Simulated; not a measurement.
# C4H15GeNSi at 2 levels of theory: results, times and hardware

C4H15GeNSi has 22 atoms, and is taken here with a charge of +1 and with spin multiplicity 2. A run at the CAM-B3LYP-D4/aug-pcseg-2 level (684 basis functions) finished in 15 s, on one NVIDIA H100 GPU and 5 threads of an AMD EPYC 7R13 (Zen 3). Every run below took under a minute.

Neighbour distances include: Ge–N 1.84 Å, Si–N 1.73 Å, Si–C 1.87 to 1.88 Å, C–N 1.46 Å. Single points, computed with an electronic-structure code. Settings: unrestricted. Each run used one NVIDIA H100 GPU and 5 threads of an AMD EPYC 7R13 (Zen 3).

| Method | Basis | Energy (hartree) | Wall time | Notes |
| --- | --- | --- | --- | --- |
| B3LYP5 | cc-pVTZ-DK (437 functions) | −2604.79573 | 11 s | density fitting |
| CAM-B3LYP-D4 | aug-pcseg-2 (684 functions) | −2582.62575 | 15 s | no search from other starts; also forces |

No cost ratio is given, since the runs differ in settings.

The CAM-B3LYP-D4/aug-pcseg-2 run was launched with `dft run in.yaml --threads 5 --pin off --events-out ev --progress --plain --max-ram 66560MiB --backend cuda --devices 0, --max-vram 37GiB`.

Each time is the wall time of a single run on a host shared with other jobs, which makes it rough. Other jobs may have used the GPU too. The times of the program are those of a development build of December 2026. Unless noted, its times include a search for a lower state from other starts. Results belong to these settings; their convergence is not shown here.
